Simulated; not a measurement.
Timings for C3H3NO: LDA, CCSD(T) and more

C3H3NO (SMILES C=C1OC1=N) has 8 atoms, and is taken here as neutral and with spin multiplicity 1. A run at the CCSD(T)/def2-TZVPP level (197 basis functions) needed 82 s, on 2 threads of an Arm Neoverse V2.

Neighbour distances include: C–O 1.38 to 1.41 Å, C–N 1.24 Å, C–C 1.31 to 1.40 Å, N–H 1.02 Å. Single points, run with an electronic-structure code. Hardware for each run: 2 threads of an Arm Neoverse V2.

Method      Basis                       Energy (hartree)  Correlation energy (hartree)  HOMO–LUMO gap (eV)  Dipole (D)  Wall time  Notes
LDA         def2-TZVPP (197 functions)  −244.06500        –                             4.49                –           1.2 s
BLYP-D4     def2-TZVPP (197 functions)  −246.05014        –                             4.52                –           1.9 s
B97M-V      def2-TZVPP (197 functions)  −246.07303        –                             5.05                –           8.0 s
r²SCAN-D4   def2-TZVPP (197 functions)  −245.96667        –                             4.92                2.91        4.7 s      also forces
HSE06-D4    def2-TZVPP (197 functions)  −245.80727        –                             5.96                –           3.0 s
PBE0-D4     def2-TZVPP (197 functions)  −245.81977        –                             6.75                –           2.6 s
r²SCAN0-D4  def2-TZVPP (197 functions)  −245.92516        –                             6.99                –           4.6 s
B2PLYP      def2-TZVPP (197 functions)  −245.90577        –                             –                   –           5.0 s      5 frozen orbitals
MP2         def2-QZVPP (375 functions)  −245.61841        −0.95870                      –                   –           18 s       5 frozen orbitals
RPA@PBE     def2-TZVPP (197 functions)  −245.98742        −1.39449                      –                   –           4.4 s      5 frozen orbitals
CCSD(T)     def2-TZVPP (197 functions)  −245.60373        −0.95466                      –                   –           82 s       5 frozen orbitals

With matching settings and hardware, B2PLYP/def2-TZVPP took about 4.0 times as long as LDA/def2-TZVPP, RPA@PBE/def2-TZVPP about 3.5 times and CCSD(T)/def2-TZVPP about 65 times. No ratio to LDA/def2-TZVPP is drawn for r²SCAN-D4/def2-TZVPP or MP2/def2-QZVPP, since the runs differ in settings.

The CCSD(T)/def2-TZVPP run was launched with:
    dft run in.yaml --threads 2 --pin off --events-out ev --progress --plain --max-ram 4352MiB

Each time is the wall time of a single run on a shared host, where other jobs can slow it. The program was a development build of December 2026, and later builds may differ in speed. Unless noted, its times include a search for a lower state from other starts. Results belong to these settings; their convergence is not shown here.
